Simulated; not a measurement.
# CrB at 12 levels of theory: results, times and hardware

CrB has 2 atoms, and is taken here with a charge of +1 and with spin multiplicity 7, which need not be its ground state. A run at the CCSDTQ/def2-SVP level (45 basis functions) took 24 s, on one NVIDIA H100 GPU and 2 threads of an AMD EPYC 7R13 (Zen 3). Every run below took under a minute.

Neighbour distances: Cr–B 2.12 Å. Single points, computed with an electronic-structure code. Settings: def2-SVP (45 functions); unrestricted.

| Method | Energy (hartree) | Correlation energy (hartree) | Wall time | Hardware | Notes |
| --- | --- | --- | --- | --- | --- |
| PBE | −1068.45285 | – | 2.2 s | 1 thread, AMD EPYC 7R13 (Zen 3) |  |
| revPBE | −1068.62906 | – | 2.3 s | 1 thread, AMD EPYC 7R13 (Zen 3) |  |
| r²SCAN | −1068.69572 | – | 4.3 s | 1 thread, AMD EPYC 7R13 (Zen 3) |  |
| HF | −1067.50150 | – | 1.1 s | 1 thread, AMD EPYC 7R13 (Zen 3) |  |
| B3LYP | −1068.74778 | – | 2.3 s | 1 thread, AMD EPYC 7R13 (Zen 3) |  |
| PBE0 | −1068.48387 | – | 1.3 s | 1 thread, AMD EPYC 7R13 (Zen 3) |  |
| ωB97M-V | −1068.64922 | – | 4.8 s | 1 thread, AMD EPYC 7R13 (Zen 3) |  |
| B2PLYP | −1068.41633 | – | 2.6 s | 1 thread, AMD EPYC 7R13 (Zen 3) | 10 frozen orbitals |
| RPA@PBE | −1067.71755 | −0.25663 | 3.6 s | 1 thread, AMD EPYC 7R13 (Zen 3) | 10 frozen orbitals |
| CCSD(T) | −1067.63169 | −0.13019 | 11 s | 1 thread, AMD EPYC 7R13 (Zen 3) | 10 frozen orbitals |
| CCSDT(Q) | −1067.63340 | −0.13189 | 21 s | 1 thread, AMD EPYC 7R13 (Zen 3) | 10 frozen orbitals |
| CCSDTQ | −1067.63323 | −0.13173 | 24 s | 1 × NVIDIA H100 + 2 threads, AMD EPYC 7R13 (Zen 3) | 10 frozen orbitals |

No ratio to PBE is drawn for the higher levels, because of different hardware or searches for a lower state. CCSDTQ lies 1.54 millihartree below CCSD(T). The T1 diagnostic reaches 0.047, so coupled cluster is less dependable here than usual.

The CCSDTQ run was launched with `dft run in.yaml --threads 2 --pin off --events-out ev --progress --plain --max-ram 24576MiB --backend cuda --devices 0, --max-vram 18GiB`.

Times are wall-clock times, each measured once on a shared host, where other jobs can slow it. Other jobs may have used the GPU too. The program was a development build of December 2026, and later builds may differ in speed. Unless noted, its times include a search for a lower state from other starts. Results belong to these settings; their convergence is not shown here.
